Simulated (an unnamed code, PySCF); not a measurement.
# Timings for C3H10GeSi: r²SCAN, CCSD(T) and more

C3H10GeSi (SMILES C=[C](C)[GeH2][SiH3]) has 15 atoms, and is taken here as neutral and with spin multiplicity 1. A run at the CCSD(T)/def2-SVP level (142 basis functions) needed 25 s in the unnamed code, on 4 threads of an Arm Neoverse V1.

Neighbour distances include: Ge–Si 2.41 Å, Ge–C 1.97 Å, C–C 1.34 to 1.51 Å, Ge–H 1.55 Å. Single points, computed with the unnamed code. Hardware for each run: 4 threads of an Arm Neoverse V1.

| Method | Basis | Energy (hartree) | Correlation energy (hartree) | Wall time | Notes |
| --- | --- | --- | --- | --- | --- |
| MP2 | def2-TZVPP (323 functions) | −2484.64748 | −0.89499 | 9.6 s | 17 frozen orbitals |
| CCSD(T) | def2-SVP (142 functions) | −2484.10079 | −0.84359 | 25 s | 17 frozen orbitals |

No cost ratio is given, since the runs differ in settings.

Another geometry was used too. Neighbour distances include: Ge–Si 2.34 Å, Ge–C 1.97 Å, C–C 1.32 to 1.50 Å, Ge–H 1.51 to 1.52 Å. TDDFT calculation with polarisability, computed with PySCF 2.14.0 (with in-house routines). Settings: aug-cc-pVDZ (222 functions); density fitting; B3LYP (1 singlet and 5 triplets; Tamm–Dancoff). Result: lowest singlet excitation 5.93 eV, HOMO–LUMO gap 6.69 eV.

Neighbour distances include: Ge–Si 2.34 Å, Ge–C 1.97 Å, C–C 1.32 to 1.50 Å, Ge–H 1.51 to 1.52 Å. Single point, computed with the unnamed code. Settings: def2-SVP (142 functions); no search from other starts. r²SCAN-D4 took 1.8 s on 4 threads of an Arm Neoverse V1. Result: energy −2486.24903 hartree.

The CCSD(T)/def2-SVP run was launched with `dft run input.yaml --threads 4 --pin off --max-ram 7830MiB --events-out events.jsonl --progress --plain --runs-dir runs`.

Each time is the wall time of a single run on a host shared with other jobs, which makes it rough. The times of the unnamed code are those of a development build of December 2026. Unless noted, its times include a search for a lower state from other starts. The results hold for the settings shown, and need not be converged.
